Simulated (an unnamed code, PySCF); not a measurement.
Timings for C4H6N2Si: r²SCAN, CCSD(T) and more

C4H6N2Si (SMILES [SiH3]c1cccnn1) has 13 atoms, and is taken here as neutral and with spin multiplicity 1. A run at the CCSD(T)/def2-SVP level (132 basis functions) finished in 15 s in the unnamed code, on 4 threads of an Arm Neoverse V1.

Neighbour distances include: Si–C 1.90 Å, N–N 1.32 Å, C–N 1.33 to 1.35 Å, C–C 1.39 to 1.41 Å. Single points, computed with the unnamed code. Each one ran with 4 threads of an Arm Neoverse V1.

Method   Basis                       Energy (hartree)  Correlation energy (hartree)  Wall time  Notes
MP2      def2-TZVPP (312 functions)  −553.99200        −1.14514                      7.8 s      11 frozen orbitals
CCSD(T)  def2-SVP (132 functions)    −553.47246        −1.02505                      15 s       11 frozen orbitals

No cost ratio is given, since the runs differ in settings.

Another geometry was used too. Neighbour distances include: Si–C 1.89 Å, N–N 1.30 Å, C–N 1.32 to 1.33 Å, C–C 1.38 to 1.40 Å. NMR calculation with field gradients and fields on a grid, run with PySCF 2.14.0 (with in-house routines). Settings: pcSseg-1 (156 functions); density fitting; PBE0. Result: mean C shielding 40.3 ppm, mean H shielding 25.27 ppm, HOMO–LUMO gap 5.15 eV.

Neighbour distances include: Si–C 1.89 Å, N–N 1.30 Å, C–N 1.32 to 1.33 Å, C–C 1.38 to 1.40 Å. Single point, computed with the unnamed code. Settings: def2-SVP (132 functions); no search from other starts. r²SCAN-D4 took 1.7 s on 4 threads of an Arm Neoverse V1. Result: energy −554.50858 hartree.

The CCSD(T)/def2-SVP run was launched with:
    dft run input.yaml --threads 4 --pin off --max-ram 7830MiB --events-out events.jsonl --progress --plain --runs-dir runs

Times are wall-clock times, each measured once on a host shared with other jobs, which makes it rough. The times of the unnamed code are those of a development build of December 2026. Unless noted, its times include a search for a lower state from other starts. Results belong to these settings; their convergence is not shown here.
